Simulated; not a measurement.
# The cost of calculations on W17AlS35

The system is a supercell of composition W17AlS35. A run at the HSE06 level (53 atoms, 1×1×1 shifted k mesh) took 70 s, on one NVIDIA H100 GPU and 2 threads of an AMD EPYC 7R13 (Zen 3), building on an earlier run. Every run below took under five minutes.

Cell: 53 atoms, edges of 9.381, 9.381 and 12.165 Å, angles of 90°, 90° and 120°, 17.49 Å³ per atom. Single points with forces, computed with an electronic-structure code. Settings: a 1×1×1 shifted k mesh; spin-polarised; total moment held. Each one ran with one NVIDIA H100 GPU and 2 threads of an AMD EPYC 7R13 (Zen 3).
- PBE (plane waves to 550 eV with PAW (an earlier set)): 21 s; gap 0.24 eV, largest force 0.026 eV/Å, net moment 1.00 μB
- r²SCAN (plane waves to 500 eV with PAW (an earlier set)): 8.5 s; gap 0.46 eV, largest force 0.329 eV/Å, net moment 1.00 μB
- HSE06 (plane waves to 420 eV with PAW (an earlier set); started from an earlier run; also populations, field gradients and analysis of states): 70 s; largest force 0.570 eV/Å

No ratio to PBE is drawn for r²SCAN or HSE06, since the runs differ in settings. At one k point in this cell, the results of HSE06 may be off.

Each time is the wall time of a single run on a shared host, where other jobs can slow it. Other jobs may have used the GPU too. The program was a development build of December 2026, and later builds may differ in speed. With spin, its times can include a search for a lower state. Gaps lie between the cell's highest filled and lowest empty level on the k mesh. The 1×1×1 mesh is coarse, and a denser one would cost more. The results hold for the settings shown, and need not be converged.
